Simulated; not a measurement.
# Timings for BGe2H4Cl: HF and r²SCAN

BGe2H4Cl has 8 atoms, and is taken here as neutral and with spin multiplicity 1. A run at the r²SCAN-D4/def2-SVP level (116 basis functions) needed 1.9 s, on 2 threads of an Arm Neoverse V2.

Neighbour distances include: Ge–Ge 2.56 Å, Ge–Cl 2.29 Å, B–Ge 2.32 to 2.45 Å, B–Cl 1.88 Å. No bond of normal length joins BGe2H3Cl and H, which come within 1.91 Å. Single points, computed with an electronic-structure code. Each run used 2 threads of an Arm Neoverse V2.
- r²SCAN-D4 (def2-SVP, 116 functions; no search from other starts): 1.9 s; energy −4640.69597 hartree
- HF (STO-3G, 54 functions): 0.33 s; energy −4584.67014 hartree

No cost ratio is given, since the runs differ in settings.

The r²SCAN-D4/def2-SVP run was launched with `dft run input.yaml --threads 2 --pin off --max-ram 4350MiB --events-out events.jsonl --progress --plain --runs-dir runs`.

Each time is the wall time of a single run on a shared host, where other jobs can slow it. The times of the program are those of a development build of December 2026. Unless noted, its times include a search for a lower state from other starts. Results belong to these settings; their convergence is not shown here.
